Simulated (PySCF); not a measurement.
# Timings for C2H6AuO: PBE, HSE06 and more

C2H6AuO has 10 atoms, and is taken here with a charge of +1 and with spin multiplicity 1. A run at the HSE06/def2-TZVP level (169 basis functions) finished in 15 s in PySCF, on 1 thread of an Arm Neoverse V2.

Neighbour distances include: Au–O 2.11 Å, C–O 1.46 Å, C–C 1.50 Å, O–H 0.97 Å. Single points, computed with PySCF 2.14.0 (with in-house routines). Settings: def2-TZVP (169 functions); density fitting; core potential. Hardware for each run: 1 thread of an Arm Neoverse V2.

| Method | Energy (hartree) | HOMO–LUMO gap (eV) | Wall time |
| --- | --- | --- | --- |
| BLYP-D3(BJ) | −290.48424 | 2.13 | 14 s |
| PBE-D3(BJ) | −290.39573 | 2.23 | 14 s |
| M06-L | −290.61240 | 2.89 | 24 s |
| HSE06 | −290.37241 | 3.92 | 15 s |
| PBE0-D3(BJ) | −290.36757 | 4.72 | 7.0 s |

With matching settings and hardware, PBE0-D3(BJ) took about 0.49 times as long as PBE-D3(BJ). A ratio under one can come from fewer iterations or a quieter host. No ratio to PBE-D3(BJ) is drawn for M06-L, since the runs differ in settings.

Each time is the wall time of a single run on a host shared with other jobs, which makes it rough. The results hold for the settings shown, and need not be converged.
